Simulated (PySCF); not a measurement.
# The cost of calculations on C4H10NPSi2

C4H10NPSi2 (SMILES Cn1cpc([SiH3])c1[SiH3]) has 18 atoms, and is taken here as neutral and with spin multiplicity 1. An NMR calculation at the PBE0/pcSseg-1 level (207 basis functions) finished in 53 s in PySCF, on 1 thread of an Intel Xeon Platinum 8259CL (Cascade Lake).

Neighbour distances include: C–P 1.72 to 1.78 Å, Si–C 1.87 Å, C–N 1.36 to 1.45 Å, C–C 1.39 Å. NMR calculations, run with PySCF 2.14.0 (with in-house routines). Settings: pcSseg-1 (207 functions); density fitting. Each run used 1 thread of an Intel Xeon Platinum 8259CL (Cascade Lake).
- CAM-B3LYP: 73 s; mean C shielding 53.1 ppm, mean H shielding 26.66 ppm, HOMO–LUMO gap 8.21 eV
- PBE0 (continuum solvent, methanol): 53 s; mean C shielding 58.4 ppm, mean H shielding 26.39 ppm, HOMO–LUMO gap 6.11 eV

No ratio is drawn from the two times, since the runs differ in settings.

Times are wall-clock times, each measured once on a host shared with other jobs, which makes it rough. Results belong to these settings; their convergence is not shown here.
